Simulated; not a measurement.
# What HF and r²SCAN cost for CH5GeIn

CH5GeIn has 8 atoms, and is taken here as neutral and with spin multiplicity 1. A run at the r²SCAN-D4/def2-SVP level (97 basis functions) finished in 2.2 s, on 2 threads of an Arm Neoverse V1. Every run below took under ten seconds.

Neighbour distances: In–Ge 2.77 Å, Ge–C 2.04 Å, Ge–H 1.58 Å, C–H 1.09 to 1.10 Å. No bond of normal length joins CH4GeIn and H, which come within 1.99 Å. Single points, run with an electronic-structure code. Each run used 2 threads of an Arm Neoverse V1.

| Method | Basis | Energy (hartree) | Wall time | Notes |
| --- | --- | --- | --- | --- |
| r²SCAN-D4 | def2-SVP (97 functions) | −2307.97068 | 2.2 s | no search from other starts; core potential |
| HF | STO-3G (55 functions) | −7774.82916 | 0.50 s |  |

No cost ratio is given, since the runs differ in settings.

The r²SCAN-D4/def2-SVP run was launched with `dft run input.yaml --threads 2 --pin off --max-ram 4350MiB --events-out events.jsonl --progress --plain --runs-dir runs`.

Times are wall-clock times, each measured once on a shared host, where other jobs can slow it. The times of the program are those of a development build of December 2026. Unless noted, its times include a search for a lower state from other starts. Results belong to these settings; their convergence is not shown here.
